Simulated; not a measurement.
# Timings for C2H9AlBN: revPBE, B2PLYP and more

C2H9AlBN has 14 atoms, and is taken here as neutral and with spin multiplicity 1. A run at the B2PLYP/def2-SVP level (119 basis functions) finished in 17 s, on 1 thread of an Intel Xeon at 2.5 GHz (Skylake/Cascade Lake). Every run below took under a minute.

Neighbour distances include: Al–C 1.95 Å, B–N 1.60 Å, C–C 1.21 Å, Al–H 1.58 to 1.88 Å. Single points, run with an electronic-structure code. Each one ran with 1 thread of an Intel Xeon at 2.5 GHz (Skylake/Cascade Lake).

| Method | Basis | Energy (hartree) | Wall time | Notes |
| --- | --- | --- | --- | --- |
| revPBE-D4 | def2-TZVP (215 functions) | −403.59158 | 12 s |  |
| r²SCAN-D3(BJ) | def2-TZVP (215 functions) | −403.54096 | 19 s |  |
| r²SCAN0-D3(BJ) | def2-TZVP (215 functions) | −403.51989 | 24 s |  |
| ωB97M-V | def2-TZVP (215 functions) | −403.56099 | 45 s |  |
| B2PLYP | def2-SVP (119 functions) | −403.09297 | 17 s | 9 frozen orbitals |

With matching settings and hardware, r²SCAN-D3(BJ)/def2-TZVP took about 1.6 times as long as revPBE-D4/def2-TZVP, and ωB97M-V/def2-TZVP about 3.7 times. No ratio to revPBE-D4/def2-TZVP is drawn for B2PLYP/def2-SVP, since the runs differ in settings.

The B2PLYP/def2-SVP run was launched with `dft run input.yaml --threads 1 --pin off --max-ram 2610MiB --events-out events.jsonl --progress --plain --runs-dir runs`.

Times are wall-clock times, each measured once on a host shared with other jobs, which makes it rough. The program was a development build of December 2026, and later builds may differ in speed. Unless noted, its times include a search for a lower state from other starts. The results hold for the settings shown, and need not be converged.
